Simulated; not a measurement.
# Rb3Pt: results and run times by method

The system is a crystal of composition Rb3Pt. A relaxation of cell and atoms at the r²SCAN level (8 atoms, 3×3×4 k mesh) finished in 2.9 min, on 1 thread of a virtual AMD Turin (Zen 5). Every run below took under five minutes.

Starting cell: 8 atoms, space group P6_3/mmc, edges of 7.842, 7.842 and 6.295 Å, angles of 90°, 90° and 120°, 41.91 Å³ per atom. Relaxations of cell and atoms, run with an electronic-structure code. Settings: a 3×3×4 k mesh; no spin polarisation.
- PBE (plane waves to 420 eV with PAW): 97 s on 1 thread of an Arm Neoverse V2; relaxed volume 45.77 Å³/atom, no gap
- r²SCAN (plane waves to 500 eV with PAW): 2.9 min on 1 thread of a virtual AMD Turin (Zen 5); relaxed volume 41.34 Å³/atom, no gap

No ratio is drawn from the two times, since the runs differ in hardware and settings.

The r²SCAN run was launched with `dft run input.yaml --threads 1 --pin off --max-ram 3072MiB --backend cpu --events-out ev --progress --plain --runs-dir out`.

Times are wall-clock times, each measured once on a host shared with other jobs, which makes it rough. The times of the program are those of a development build of December 2026. The results hold for the settings shown, and need not be converged.
